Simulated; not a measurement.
# Timings for CH3CuOS: HF and r²SCAN

CH3CuOS has 7 atoms, and is taken here as neutral and with spin multiplicity 1. A run at the r²SCAN-D4/def2-SVP level (92 basis functions) took 1.1 s, on 2 threads of an Intel Xeon 6975P-C (Granite Rapids). Every run below took under ten seconds.

Neighbour distances: Cu–C 1.79 Å, C–O 1.14 Å, Cu–H 1.49 Å, S–H 1.33 Å. No bond of normal length joins CHCuO and H2S, which come within 3.10 Å. Single points, run with an electronic-structure code. Each one ran with 2 threads of an Intel Xeon 6975P-C (Granite Rapids).

| Method | Basis | Energy (hartree) | HOMO–LUMO gap (eV) | Wall time | Notes |
| --- | --- | --- | --- | --- | --- |
| r²SCAN-D4 | def2-SVP (92 functions) | −2153.28339 | 3.02 | 1.1 s | no search from other starts |
| HF | STO-3G (40 functions) | −2126.41447 | – | 0.97 s |  |

No ratio is drawn from the two times, since the runs differ in settings.

The r²SCAN-D4/def2-SVP run was launched with `dft run input.yaml --threads 2 --pin off --max-ram 4350MiB --events-out events.jsonl --progress --plain --runs-dir runs`.

Times are wall-clock times, each measured once on a shared host, where other jobs can slow it. The program was a development build of December 2026, and later builds may differ in speed. Unless noted, its times include a search for a lower state from other starts. Results belong to these settings; their convergence is not shown here.
